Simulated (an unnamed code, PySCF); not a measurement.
# What r²SCAN and CCSD(T) cost for C3H6OSi

C3H6OSi (SMILES C1=CO[SiH2]C1) has 11 atoms, and is taken here as neutral and with spin multiplicity 1. A run at the CCSD(T)/def2-SVP level (104 basis functions) took 9.6 s in the unnamed code, on 2 threads of an Intel Xeon at 2.7 GHz.

Neighbour distances include: Si–O 1.71 Å, Si–C 1.89 Å, C–O 1.36 Å, C–C 1.34 to 1.51 Å. Single points, run with the unnamed code. Each run used 2 threads of an Intel Xeon at 2.7 GHz.

| Method | Basis | Energy (hartree) | Correlation energy (hartree) | Wall time | Notes |
| --- | --- | --- | --- | --- | --- |
| MP2 | def2-TZVPP (250 functions) | −481.83455 | −0.83886 | 9.0 s | 9 frozen orbitals |
| CCSD(T) | def2-SVP (104 functions) | −481.41394 | −0.74763 | 9.6 s | 9 frozen orbitals |

No ratio is drawn from the two times, since the runs differ in settings.

Another geometry was used too. Neighbour distances include: Si–O 1.65 Å, Si–C 1.91 Å, C–O 1.37 Å, C–C 1.32 to 1.50 Å. NMR calculation with field gradients, run with PySCF 2.14.0 (with in-house routines). Settings: pcSseg-1 (122 functions); density fitting; PBE0. Result: mean C shielding 93.5 ppm, mean H shielding 27.36 ppm, HOMO–LUMO gap 6.93 eV.

Neighbour distances include: Si–O 1.65 Å, Si–C 1.91 Å, C–O 1.37 Å, C–C 1.32 to 1.50 Å. Single point, run with the unnamed code. Settings: def2-SVP (104 functions); no search from other starts. r²SCAN-D4 took 1.8 s on 2 threads of an Intel Xeon at 2.7 GHz. Result: energy −482.27758 hartree.

The CCSD(T)/def2-SVP run was launched with `dft run input.yaml --threads 2 --pin off --max-ram 4350MiB --events-out events.jsonl --progress --plain --runs-dir runs`.

Times are wall-clock times, each measured once on a shared host, where other jobs can slow it. The unnamed code was a development build of December 2026, and later builds may differ in speed. Unless noted, its times include a search for a lower state from other starts. Results belong to these settings; their convergence is not shown here.
